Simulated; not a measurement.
How long does r²SCAN take for SnSiNHF2?

SnSiNHF2 has 6 atoms, and is taken here as neutral and with spin multiplicity 1. A run at the r²SCAN-D4/def2-SVP level (91 basis functions) finished in 3.6 s, on 1 thread of an Intel Xeon Platinum 8259CL (Cascade Lake). Every run below took under ten seconds.

Neighbour distances: Sn–Si 3.11 Å, Sn–F 2.11 Å, Si–N 1.57 Å, Si–H 1.45 Å. Single points, computed with an electronic-structure code. Each one ran with 1 thread of an Intel Xeon Platinum 8259CL (Cascade Lake).

Method     Basis                    Energy (hartree)  HOMO–LUMO gap (eV)  Wall time  Notes
r²SCAN-D4  def2-SVP (91 functions)  −758.44152        3.61                3.6 s      no search from other starts; core potential
HF         STO-3G (52 functions)    −6499.06235       –                   1.7 s

No cost ratio is given, since the runs differ in settings.

The r²SCAN-D4/def2-SVP run was launched with:
    dft run input.yaml --threads 1 --pin off --max-ram 2610MiB --events-out events.jsonl --progress --plain --runs-dir runs

Times are wall-clock times, each measured once on a shared host, where other jobs can slow it. The times of the program are those of a development build of December 2026. Unless noted, its times include a search for a lower state from other starts. Results belong to these settings; their convergence is not shown here.
